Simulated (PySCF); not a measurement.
# C4H9OPSi2: results and run times by method

C4H9OPSi2 (SMILES C[SiH2]P[SiH2]C#CC=O) has 17 atoms, and is taken here as neutral and with spin multiplicity 1. A TDDFT calculation at the B3LYP/def2-SVPD level (247 basis functions) took 1.7 min in PySCF, on 1 thread of an Arm Neoverse N1. Every run below took under five minutes.

Neighbour distances include: Si–P 2.24 Å, Si–C 1.85 to 1.90 Å, C–O 1.20 Å, C–C 1.21 to 1.43 Å. TDDFT calculation with polarisability, run with PySCF 2.14.0 (with in-house routines). Settings: def2-SVPD (247 functions); density fitting. B3LYP (8 singlets and 3 triplets) took 1.7 min on 1 thread of an Arm Neoverse N1. Result: lowest singlet excitation 3.62 eV, HOMO–LUMO gap 4.71 eV.

The geometry is the same as above. NMR calculation with field gradients and fields on a grid, run with PySCF 2.14.0 (with in-house routines). Settings: pcSseg-1 (202 functions); density fitting. PBE0 took 83 s on 1 thread of an Arm Neoverse N1. Result: mean C shielding 89.1 ppm, mean H shielding 28.40 ppm, HOMO–LUMO gap 5.23 eV.

Each time is the wall time of a single run on a shared host, where other jobs can slow it. Results belong to these settings; their convergence is not shown here.
